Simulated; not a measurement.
# How long does HSE06 take for Ge7Si17O48?

The system is a periodic cell of composition Ge7Si17O48. A run at the HSE06 level (72 atoms, 1×1×1 k mesh) needed 10 s, on one NVIDIA GB200 GPU and 8 threads of an Arm Neoverse V2. Every run below took under a minute.

Cell: 72 atoms, space group P1, edges of 8.530, 8.521 and 8.219 Å, angles of 90°, 8.30 Å³ per atom. Single point with forces, populations and analysis of states, run with an electronic-structure code. Settings: plane waves to 420 eV with PAW; a 1×1×1 k mesh; no spin polarisation. HSE06 took 10 s on one NVIDIA GB200 GPU and 8 threads of an Arm Neoverse V2. Result: gap 5.76 eV, largest force 0.226 eV/Å.

Starting cell: 72 atoms, space group P1, edges of 8.534, 8.534 and 8.227 Å, angles of 90°, 8.32 Å³ per atom. Relaxation of the atoms and part of the cell, computed with an electronic-structure code. Further output: populations. Settings: plane waves to 420 eV with PAW; a 1×1×1 shifted k mesh; no spin polarisation; symmetry off. PBEsol took 6.8 s on one NVIDIA GB200 GPU and 8 threads of an Arm Neoverse V2. Result: relaxed volume 8.30 Å³/atom, gap 4.58 eV.

The HSE06 run was launched with `dft run in.yaml --threads 8 --pin off --max-ram 118750MiB --runs-dir r --events-out ev --progress --plain --backend cuda --devices 0, --max-vram 170GiB`.

Times are wall-clock times, each measured once on a shared host, where other jobs can slow it. Other jobs may have used the GPU too. The program was a development build of December 2026, and later builds may differ in speed. Gaps are read on the k mesh, which can miss the band edges. The 1×1×1 mesh is coarse, and a denser one would cost more. The results hold for the settings shown, and need not be converged.
